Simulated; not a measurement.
# Timings for Mg12O12F: r²SCAN and HSE06

The system is a supercell of composition Mg12O12F with a charge of +1 per cell. A run at the HSE06 level (25 atoms, 1×1×1 shifted k mesh) needed 18 s, on one NVIDIA H100 GPU and 4 threads of an AMD EPYC 7R13 (Zen 3).

Cell: 25 atoms, edges of 5.960, 5.960 and 8.940 Å, angles of 60°, 8.98 Å³ per atom. Single points with forces, populations and analysis of states, computed with an electronic-structure code. Settings: a 1×1×1 shifted k mesh; no spin polarisation; symmetry off.
- r²SCAN (plane waves to 500 eV with PAW): 8.4 s on 4 threads of an AMD EPYC 7R13 (Zen 3); gap 5.86 eV, largest force 0.053 eV/Å
- HSE06 (plane waves to 420 eV with PAW): 18 s on one NVIDIA H100 GPU and 4 threads of an AMD EPYC 7R13 (Zen 3); gap 7.08 eV, largest force 0.757 eV/Å

No ratio is drawn from the two times, since the runs differ in hardware and settings.

The HSE06 run was launched with `dft run in.yaml --threads 4 --pin off --max-ram 61750MiB --runs-dir r --events-out ev --progress --plain --backend cuda --devices 0, --max-vram 37GiB`.

Times are wall-clock times, each measured once on a host shared with other jobs, which makes it rough. Other jobs may have used the GPU too. The times of the program are those of a development build of December 2026. Gaps lie between the cell's highest filled and lowest empty level on the k mesh. The 1×1×1 mesh is coarse, and a denser one would cost more. Results belong to these settings; their convergence is not shown here.
